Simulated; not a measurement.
# How long does CCSD(T) take for C5H2ClNSe?

C5H2ClNSe (SMILES N#Cc1[se]ccc1Cl) has 10 atoms, and is taken here as neutral and with spin multiplicity 1. A run at the CCSD(T)/def2-SVP level (144 basis functions) took 58 s, on 2 threads of an Arm Neoverse V2. Every run below took under a minute.

Neighbour distances include: C–Se 1.86 to 1.89 Å, C–Cl 1.73 Å, C–N 1.18 Å, C–C 1.38 to 1.43 Å. Single points, computed with an electronic-structure code. Each one ran with 2 threads of an Arm Neoverse V2.

| Method | Basis | Energy (hartree) | Correlation energy (hartree) | Wall time | Notes |
| --- | --- | --- | --- | --- | --- |
| MP2 | def2-TZVPP (304 functions) | −3105.77682 | −1.42981 | 16 s | 20 frozen orbitals |
| CCSD(T) | def2-SVP (144 functions) | −3104.85878 | −1.24573 | 58 s | 20 frozen orbitals |

No cost ratio is given, since the runs differ in settings.

Another geometry was used too. Neighbour distances include: C–Se 1.85 to 1.88 Å, C–Cl 1.71 Å, C–N 1.15 Å, C–C 1.36 to 1.41 Å. Single point, run with an electronic-structure code. Settings: def2-SVP (144 functions); no search from other starts. r²SCAN-D4 took 3.6 s on 2 threads of an Arm Neoverse V2. Result: energy −3107.41130 hartree, HOMO–LUMO gap 3.81 eV.

The CCSD(T)/def2-SVP run was launched with `dft run input.yaml --threads 2 --pin off --max-ram 5220MiB --events-out events.jsonl --progress --plain --runs-dir runs`.

Each time is the wall time of a single run on a shared host, where other jobs can slow it. The program was a development build of December 2026, and later builds may differ in speed. Unless noted, its times include a search for a lower state from other starts. Results belong to these settings; their convergence is not shown here.
